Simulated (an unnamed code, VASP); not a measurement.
# What r²SCAN cost for Cu2O

The system is a crystal of composition Cu2O. A relaxation of cell and atoms at the r²SCAN+rVV10 level (3 atoms, 10×10×10 k mesh) took 26 s in the unnamed code, on 2 threads of an Arm Neoverse V2.

Starting cell: 3 atoms, space group R-3m, edges of 4.868 Å, angles of 32.8°, 10.04 Å³ per atom. Relaxation of cell and atoms, run with the unnamed code. Settings: plane waves to 500 eV with PAW; a 10×10×10 k mesh; no spin polarisation. r²SCAN+rVV10 took 26 s on 2 threads of an Arm Neoverse V2. Result: relaxed volume 10.08 Å³/atom, no gap.

Another cell: 6 atoms, edges of 4.299 Å, angles of 90.1°, 13.24 Å³ per atom. Single point with forces and stress, run with VASP 6.6.1. Settings: plane waves to 600 eV with PAW (Cu, O); a 12×12×12 k mesh; no spin polarisation; PBE+U (U = 4 eV on Cu) with 4 MPI ranks on an Intel Xeon Platinum 8488C (Sapphire Rapids). Result: gap 0.66 eV, pressure −0.3 GPa.

The r²SCAN+rVV10 run was launched with `dft run input.yaml --threads 2 --pin off --max-ram 2211MiB --backend cpu --events-out ev --progress --plain --runs-dir out`.

Each time is the wall time of a single run on a host shared with other jobs, which makes it rough. The times of the unnamed code are those of a development build of December 2026. Gaps are read on the k mesh, which can miss the band edges. The results hold for the settings shown, and need not be converged.
